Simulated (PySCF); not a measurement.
Timings for SiH2OI4: PBE, CCSD(T) and more

SiH2OI4 has 8 atoms, and is taken here as neutral and with spin multiplicity 1. A run at the CCSD(T)/def2-SVP level (146 basis functions) finished in 14 min in PySCF, on 2 threads of an AMD EPYC 7R13 (Zen 3).

Neighbour distances: Si–I 2.41 to 3.08 Å, Si–O 1.78 Å, I–H 2.10 Å, O–H 0.97 to 1.06 Å. The geometry comes from a search for a transition state. Single points, computed with PySCF 2.14.0. Settings: density fitting; core potential. Each one ran with 2 threads of an AMD EPYC 7R13 (Zen 3).

Method     Basis                       Energy (hartree)  Correlation energy (hartree)  HOMO–LUMO gap (eV)  Dipole (D)  Wall time  Notes
PBE-D4     def2-TZVPP (301 functions)  −1556.68394       –                             2.22                3.02        1.9 min
SVWN5      def2-TZVPP (301 functions)  −1553.64724       –                             2.15                3.04        1.7 min
r²SCAN-D4  def2-TZVPP (301 functions)  −1557.34825       –                             2.64                3.18        2.4 min
B3LYP-D4   def2-TZVPP (301 functions)  −1557.35448       –                             3.53                3.24        47 s
PBE0-D4    def2-TZVPP (301 functions)  −1556.80892       –                             4.01                3.25        41 s
ωB97M-V    def2-TZVPP (301 functions)  −1556.82944       –                             7.82                3.45        3.0 min
PBE-QIDH   def2-TZVPP (301 functions)  −1556.09124       –                             –                   –           58 s       22 frozen orbitals
MP2        def2-TZVPP (301 functions)  −1554.14381       −2.38389                      –                   –           25 s       22 frozen orbitals
CCSD(T)    def2-SVP (146 functions)    −1552.34737       −0.83501                      –                   –           14 min     22 frozen orbitals

At the same numerical settings on the same kind of machine, ωB97M-V/def2-TZVPP took about 1.5 times as long as PBE-D4/def2-TZVPP, PBE-QIDH/def2-TZVPP about 0.50 times and MP2/def2-TZVPP about 0.21 times. A ratio under one can come from fewer iterations or a quieter host. No ratio to PBE-D4/def2-TZVPP is drawn for CCSD(T)/def2-SVP, since the runs differ in settings.

The CCSD(T)/def2-SVP run was launched with:
    python input.py

Times are wall-clock times, each measured once on a shared host, where other jobs can slow it. Results belong to these settings; their convergence is not shown here.
